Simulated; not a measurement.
# TlF: results and run times by method

The system is a periodic cell of composition TlF. A run at the r²SCAN level (4 atoms, 6×6×4 k mesh) needed 77 s, on 1 thread of an Arm Neoverse N1, building on an earlier run. Every run below took under five minutes.

Cell: 4 atoms, edges of 4.377, 4.424 and 5.654 Å, angles of 90°, 27.37 Å³ per atom. Single points, computed with an electronic-structure code. Settings: a 6×6×4 k mesh; no spin polarisation; started from an earlier run. Each run used 1 thread of an Arm Neoverse N1.

| Method | Basis | Gap (eV) | Wall time | Notes |
| --- | --- | --- | --- | --- |
| PBE | PAW, 420 eV | 3.20 | 11 s | also analysis of states |
| r²SCAN | PAW, 500 eV | 3.59 | 77 s | also bands on a path |

No cost ratio is given, since the runs differ in settings.

The r²SCAN run was launched with `dft run input.yaml --threads 1 --pin off --max-ram 2048MiB --backend cpu --events-out ev --progress --plain --runs-dir out`.

Times are wall-clock times, each measured once on a shared host, where other jobs can slow it. The program was a development build of December 2026, and later builds may differ in speed. Gaps are read on the k mesh, which can miss the band edges. The results hold for the settings shown, and need not be converged.
